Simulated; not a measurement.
# Timings for BN3H6: PBE, B2PLYP and more

BN3H6 has 10 atoms, and is taken here with a charge of +1 and with spin multiplicity 2. A run at the B2PLYP/def2-TZVP level (160 basis functions) finished in 8.5 s, on 2 threads of an Arm Neoverse V2, building on an earlier run.

Neighbour distances: B–N 1.44 Å, N–H 1.02 Å. Single points, run with an electronic-structure code. Settings: def2-TZVP (160 functions); unrestricted; no search from other starts; started from an earlier run. Each one ran with 2 threads of an Arm Neoverse V2.

| Method | Energy (hartree) | Wall time | Notes |
| --- | --- | --- | --- |
| PBE-D4 | −192.36513 | 3.1 s |  |
| r²SCAN-D4 | −192.49253 | 8.0 s |  |
| B3LYP-D4 | −192.61289 | 8.5 s |  |
| CAM-B3LYP-D4 | −192.50322 | 9.5 s |  |
| PBE0-D4 | −192.36987 | 8.5 s |  |
| B2PLYP | −192.42858 | 8.5 s | 4 frozen orbitals |

No ratio to PBE-D4 is drawn for the higher levels, because of a start from an earlier run.

The B2PLYP run was launched with `dft run in.yaml --threads 2 --pin off --events-out ev --progress --plain --max-ram 4352MiB`.

Times are wall-clock times, each measured once on a shared host, where other jobs can slow it. The program was a development build of December 2026, and later builds may differ in speed. Results belong to these settings; their convergence is not shown here.
